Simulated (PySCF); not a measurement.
# C5H9 at 2 levels of theory: results, times and hardware

C5H9 (SMILES C=C[CH+]CC) has 14 atoms, and is taken here with a charge of +1 and with spin multiplicity 1. An NMR calculation at the PBE0/pcSseg-1 level (130 basis functions) finished in 23 s in PySCF, on 1 thread of an Intel Xeon at 2.5 GHz. Every run below took under a minute.

Neighbour distances: C–C 1.36 to 1.56 Å, C–H 1.08 to 1.10 Å. NMR calculation, computed with PySCF 2.14.0 (with in-house routines). Settings: pcSseg-1 (130 functions); density fitting. PBE0 took 23 s on 1 thread of an Intel Xeon at 2.5 GHz. Result: mean C shielding 43.8 ppm, mean H shielding 25.77 ppm, HOMO–LUMO gap 5.21 eV.

Another geometry was used too. Neighbour distances: C–C 1.37 to 1.53 Å, C–H 1.09 to 1.13 Å. Single point, run with PySCF 2.14.0 (with in-house routines). Settings: def2-TZVP (209 functions); density fitting. ωB97X-D3(BJ) took 9.1 s on 1 thread of an Arm Neoverse V1. Result: energy −195.79862 hartree, HOMO–LUMO gap 9.67 eV.

Each time is the wall time of a single run on a shared host, where other jobs can slow it. The results hold for the settings shown, and need not be converged.
